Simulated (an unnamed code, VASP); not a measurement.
# SrTiSe3 at 2 levels of theory: results, times and hardware

The system is a crystal of composition SrTiSe3. A relaxation of cell and atoms at the r²SCAN+U level (5 atoms, 4×4×4 k mesh) needed 4.6 min in the unnamed code, on 1 thread of an Intel Xeon at 2.5 GHz (Skylake/Cascade Lake).

Starting cell: 5 atoms, space group Pm-3m, edges of 4.650 Å, angles of 90°, 20.11 Å³ per atom. Relaxation of cell and atoms, run with the unnamed code. Further output: populations. Settings: plane waves to 500 eV with PAW; a 4×4×4 k mesh; spin-polarised. r²SCAN+U (U = 4 eV on Ti) took 4.6 min on 1 thread of an Intel Xeon at 2.5 GHz (Skylake/Cascade Lake). Result: relaxed volume 25.50 Å³/atom, no gap, net moment 0.06 μB.

Starting cell: 5 atoms, space group Pm-3m, edges of 5.050 Å, angles of 90°, 25.75 Å³ per atom. Relaxation of cell and atoms, run with VASP 6.6.1. Settings: plane waves to 500 eV with PAW (Se, Sr_sv, Ti_sv); an 8×8×8 k mesh; no spin polarisation; PBE+U (U = 4 eV on Ti). Result: relaxed volume 25.99 Å³/atom, no gap.

The r²SCAN+U run was launched with `dft run input.yaml --threads 1 --pin off --max-ram 2560MiB --backend cpu --events-out ev --progress --plain --runs-dir out`.

Each time is the wall time of a single run on a host shared with other jobs, which makes it rough. The unnamed code was a development build of December 2026, and later builds may differ in speed. With spin, its times can include a search for a lower state. Some runs may not have reached the lowest state. Results belong to these settings; their convergence is not shown here.
